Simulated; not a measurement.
# The cost of calculations on InBGeH3Cl

InBGeH3Cl (SMILES Cl[BH][GeH2][In]) has 7 atoms, and is taken here as neutral and with spin multiplicity 1. A run at the CCSD(T)/def2-SVP level (105 basis functions) needed 13 s, on 2 threads of an Arm Neoverse V1.

Neighbour distances include: In–Ge 2.94 Å, B–Ge 1.97 Å, B–Cl 1.82 Å, Ge–H 1.54 to 1.55 Å. Single points, run with an electronic-structure code. Settings: core potential. Each one ran with 2 threads of an Arm Neoverse V1.
- MP2 (def2-TZVPP, 213 functions; 19 frozen orbitals): 8.4 s; energy −2751.38385 hartree, correlation energy −0.82697 hartree
- CCSD(T) (def2-SVP, 105 functions; 19 frozen orbitals): 13 s; energy −2750.68732 hartree, correlation energy −0.58127 hartree

No ratio is drawn from the two times, since the runs differ in settings.

The CCSD(T)/def2-SVP run was launched with `dft run input.yaml --threads 2 --pin off --max-ram 4350MiB --events-out events.jsonl --progress --plain --runs-dir runs`.

Each time is the wall time of a single run on a shared host, where other jobs can slow it. The times of the program are those of a development build of December 2026. Unless noted, its times include a search for a lower state from other starts. Results belong to these settings; their convergence is not shown here.
